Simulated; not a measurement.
# How long does CCSD(T) take for GeNH3OF?

GeNH3OF (SMILES [NH3+][Ge](=[O])[F]) has 7 atoms, and is taken here with a charge of +1 and with spin multiplicity 1. A run at the CCSD(T)/def2-TZVP level (159 basis functions) needed 42 s, on 2 threads of an Intel Xeon Platinum 8259CL (Cascade Lake). Every run below took under a minute.

Neighbour distances: Ge–F 1.69 Å, Ge–O 1.56 Å, Ge–N 2.05 Å, N–H 1.03 Å. Single points, run with an electronic-structure code. Each run used 2 threads of an Intel Xeon Platinum 8259CL (Cascade Lake).

| Method | Basis | Energy (hartree) | HOMO–LUMO gap (eV) | Wall time | Notes |
| --- | --- | --- | --- | --- | --- |
| r²SCAN-D4 | def2-SVP (89 functions) | −2307.79280 | 4.31 | 1.5 s | no search from other starts |
| HF | STO-3G (36 functions) | −2278.90550 | – | 0.30 s |  |

No cost ratio is given, since the runs differ in settings.

Another geometry was used too. Neighbour distances: Ge–F 1.70 Å, Ge–O 1.61 Å, Ge–N 2.00 Å, N–H 1.03 Å. Single point, computed with an electronic-structure code. Settings: def2-TZVP (159 functions). CCSD(T) (12 frozen orbitals) took 42 s on 2 threads of an Intel Xeon Platinum 8259CL (Cascade Lake). Result: energy −2306.68192 hartree, correlation energy −0.98190 hartree.

The CCSD(T)/def2-TZVP run was launched with `dft run input.yaml --threads 2 --pin off --max-ram 4350MiB --events-out events.jsonl --progress --plain --runs-dir runs`.

Times are wall-clock times, each measured once on a shared host, where other jobs can slow it. The program was a development build of December 2026, and later builds may differ in speed. Unless noted, its times include a search for a lower state from other starts. Results belong to these settings; their convergence is not shown here.
